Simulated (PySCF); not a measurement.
# C7H12Si: results and run times by method

C7H12Si (SMILES [SiH3]C1C2C=CC1CC2) has 20 atoms, and is taken here as neutral and with spin multiplicity 1. A run at the B3LYP/def2-SVP level (176 basis functions) needed 17 s in PySCF, on 1 thread of an Arm Neoverse V1. Every run below took under a minute.

Neighbour distances: Si–C 1.90 Å, C–C 1.33 to 1.55 Å, Si–H 1.46 to 1.47 Å, C–H 1.08 to 1.09 Å. NMR calculation with field gradients, run with PySCF 2.14.0 (with in-house routines). Settings: pcSseg-1 (203 functions); density fitting; continuum solvent, acetonitrile. mPW1PW91 took 40 s on 1 thread of an Arm Neoverse V1. Result: mean C shielding 115.4 ppm, mean H shielding 28.70 ppm, HOMO–LUMO gap 7.21 eV.

The geometry is the same as above. Single point, run with PySCF 2.14.0 (with in-house routines). Settings: def2-SVP (176 functions); density fitting; continuum solvent, acetonitrile. B3LYP took 17 s on 1 thread of an Arm Neoverse V1. Result: energy −563.14551 hartree, HOMO–LUMO gap 6.85 eV, dipole 1.20 D.

Times are wall-clock times, each measured once on a shared host, where other jobs can slow it. Results belong to these settings; their convergence is not shown here.
